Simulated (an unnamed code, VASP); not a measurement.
# The cost of calculations on K3LuSi2O7

The system is a periodic cell of composition K3LuSi2O7. A relaxation of cell and atoms at the r²SCAN level (26 atoms, 6×6×2 k mesh) took 65 s in the unnamed code, on 8 threads of an Arm Neoverse V1.

Starting cell: 26 atoms, space group P6_3/mmc, edges of 5.712, 5.712 and 13.888 Å, angles of 90°, 90° and 120°, 15.09 Å³ per atom. Relaxations of cell and atoms, computed with the unnamed code. Settings: a 6×6×2 k mesh; no spin polarisation.

| Method | Basis | Relaxed volume (Å³/atom) | Gap (eV) | Wall time | Hardware |
| --- | --- | --- | --- | --- | --- |
| LDA | PAW, 420 eV | 14.74 | 3.57 | 62 s | 8 threads, Intel Xeon Platinum 8259CL (Cascade Lake) |
| PBEsol | PAW, 420 eV | 15.21 | 3.72 | 55 s | 8 threads, Arm Neoverse V1 |
| r²SCAN | PAW, 500 eV | 15.20 | 4.18 | 65 s | 8 threads, Arm Neoverse V1 |

No ratio to LDA is drawn for r²SCAN, since the runs differ in hardware and settings.

Cell: 26 atoms, space group P6_3/mmc, edges of 5.712, 5.712 and 13.888 Å, angles of 90°, 90° and 120°, 15.09 Å³ per atom. Single point with forces, stress and field gradients, computed with VASP 6.6.1. Settings: plane waves to 520 eV with PAW (K_sv, Lu, O, Si); a 5×5×2 k mesh; no spin polarisation. r²SCAN result: gap 4.20 eV, pressure 1.0 GPa, largest force 0.360 eV/Å.

The r²SCAN (unnamed code) run was launched with `dft run input.yaml --threads 8 --pin off --max-ram 22528MiB --backend cpu --events-out ev --progress --plain --runs-dir out`.

Times are wall-clock times, each measured once on a shared host, where other jobs can slow it. The unnamed code was a development build of December 2026, and later builds may differ in speed. Gaps are read on the k mesh, which can miss the band edges. The results hold for the settings shown, and need not be converged.
